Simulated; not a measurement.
# CHOSe: results and run times by method

CHOSe has 4 atoms, and is taken here as neutral and with spin multiplicity 2. A run at the CCSD(T)/def2-TZVPP level (124 basis functions) finished in 48 s, on 2 threads of an Intel Xeon Platinum 8488C (Sapphire Rapids).

Neighbour distances: Se–O 1.90 Å, C–O 1.20 Å, C–H 1.11 Å. Single points, computed with an electronic-structure code. Settings: def2-TZVPP (124 functions); unrestricted. Hardware for each run: 2 threads of an Intel Xeon Platinum 8488C (Sapphire Rapids).

| Method | Energy (hartree) | Correlation energy (hartree) | Wall time | Notes |
| --- | --- | --- | --- | --- |
| PBE-D4 | −2514.89935 | – | 3.3 s |  |
| r²SCAN-D4 | −2515.30307 | – | 6.0 s |  |
| B3LYP-D4 | −2515.41782 | – | 3.9 s |  |
| PBE0-D4 | −2514.96051 | – | 4.0 s |  |
| ωB97M-V | −2515.19984 | – | 12 s |  |
| CCSD(T) | −2513.71901 | −0.66076 | 48 s | 11 frozen orbitals |

No ratio to PBE-D4 is drawn for the higher levels, because of different settings or searches for a lower state.

The CCSD(T) run was launched with `dft run in.yaml --threads 2 --pin off --events-out ev --progress --plain --max-ram 4352MiB`.

Times are wall-clock times, each measured once on a shared host, where other jobs can slow it. The times of the program are those of a development build of December 2026. Unless noted, its times include a search for a lower state from other starts. The results hold for the settings shown, and need not be converged.
